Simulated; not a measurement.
# What PBE and PBE0 cost for GaSiNH7Cl

GaSiNH7Cl has 11 atoms, and is taken here as neutral and with spin multiplicity 1. A geometry optimisation at the PBE0/def2-SVP level (117 basis functions) finished in 48 s, on 4 threads of an Arm Neoverse V1.

Neighbour distances at the start include: Ga–Cl 2.16 Å, Ga–N 1.89 Å, Ga–H 1.55 Å, Si–H 1.48 to 1.50 Å. No bond of normal length joins GaNH3Cl and SiH4, which come within 2.28 Å. Geometry optimisation, computed with an electronic-structure code. Settings: def2-SVP (117 functions). PBE0 took 48 s on 4 threads of an Arm Neoverse V1. Result: energy −2732.43659 hartree, dipole 2.44 D.

Neighbour distances at the start include: Ga–Cl 2.18 Å, Ga–N 1.83 Å, Ga–H 1.56 Å, Si–H 1.48 to 1.50 Å. No bond of normal length joins GaNH3Cl and SiH4, which come within 1.88 Å. Geometry optimisation, computed with an electronic-structure code. Settings: def2-mTZVP (120 functions). PBE-D4 took 13 s on 4 threads of an Intel Xeon 6975P-C (Granite Rapids). Result: energy −2732.87841 hartree, dipole 2.86 D.

The PBE0/def2-SVP run was launched with `dft run input.yaml --threads 4 --pin off --max-ram 5120MiB --backend cpu --events-out ev --progress --plain --runs-dir out`.

Times are wall-clock times, each measured once on a shared host, where other jobs can slow it. The times of the program are those of a development build of December 2026. Unless noted, its times include a search for a lower state from other starts. Results belong to these settings; their convergence is not shown here.
